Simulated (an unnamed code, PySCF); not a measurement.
# C4H7BF3N at 3 levels of theory: results, times and hardware

C4H7BF3N (SMILES [BH3-][N+]#CCCC(F)(F)F) has 16 atoms, and is taken here as neutral and with spin multiplicity 1. A TDDFT calculation at the PBE0/def2-SVPD level (245 basis functions) finished in PySCF.

Neighbour distances include: C–F 1.34 Å, C–N 1.15 Å, C–C 1.44 to 1.54 Å, B–N 1.45 Å. Single points, computed with the unnamed code. Each run used 4 threads of an Arm Neoverse V2.
- r²SCAN-D4 (def2-SVP, 161 functions; no search from other starts): 1.8 s; energy −535.08281 hartree
- HF (STO-3G, 52 functions): 0.20 s; energy −525.90069 hartree

No cost ratio is given, since the runs differ in settings.

Another geometry was used too. Neighbour distances include: C–F 1.34 Å, C–N 1.15 Å, B–N 1.46 Å, C–C 1.44 to 1.54 Å. TDDFT calculation with polarisability, run with PySCF 2.14.0 (with in-house routines). Settings: def2-SVPD (245 functions); density fitting; PBE0 (6 singlets and 2 triplets). Result: lowest singlet excitation 5.55 eV, HOMO–LUMO gap 7.09 eV.

The r²SCAN-D4/def2-SVP run was launched with `dft run input.yaml --threads 4 --pin off --max-ram 7830MiB --events-out events.jsonl --progress --plain --runs-dir runs`.

Each time is the wall time of a single run on a shared host, where other jobs can slow it. The times of the unnamed code are those of a development build of December 2026. Unless noted, its times include a search for a lower state from other starts. The results hold for the settings shown, and need not be converged.
